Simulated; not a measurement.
# How long does CCSD(T) take for C6H6BN?

C6H6BN (SMILES CC1=CBC(C#N)=C1) has 14 atoms, and is taken here as neutral and with spin multiplicity 1. A run at the CCSD(T)/def2-SVP level (142 basis functions) took 81 s, on 2 threads of an Intel Xeon at 2.5 GHz (Skylake/Cascade Lake). Every run below took under five minutes.

Neighbour distances include: C–N 1.16 Å, C–C 1.35 to 1.51 Å, B–C 1.56 to 1.60 Å, C–H 1.09 to 1.10 Å. Single points, computed with an electronic-structure code. Each one ran with 2 threads of an Intel Xeon at 2.5 GHz (Skylake/Cascade Lake).

| Method | Basis | Energy (hartree) | Correlation energy (hartree) | Wall time | Notes |
| --- | --- | --- | --- | --- | --- |
| MP2 | def2-TZVPP (332 functions) | −311.11131 | −1.21439 | 37 s | 8 frozen orbitals |
| CCSD(T) | def2-SVP (142 functions) | −310.65597 | −1.10214 | 81 s | 8 frozen orbitals |

No ratio is drawn from the two times, since the runs differ in settings.

Another geometry was used too. Neighbour distances include: C–N 1.15 Å, C–C 1.35 to 1.49 Å, B–C 1.55 to 1.60 Å, C–H 1.08 to 1.09 Å. Single point, computed with an electronic-structure code. Settings: def2-SVP (142 functions); no search from other starts. r²SCAN-D4 took 6.3 s on 2 threads of an Intel Xeon at 2.5 GHz (Skylake/Cascade Lake). Result: energy −311.36189 hartree, HOMO–LUMO gap 1.82 eV.

The CCSD(T)/def2-SVP run was launched with `dft run input.yaml --threads 2 --pin off --max-ram 5220MiB --events-out events.jsonl --progress --plain --runs-dir runs`.

Each time is the wall time of a single run on a shared host, where other jobs can slow it. The times of the program are those of a development build of December 2026. Unless noted, its times include a search for a lower state from other starts. Results belong to these settings; their convergence is not shown here.
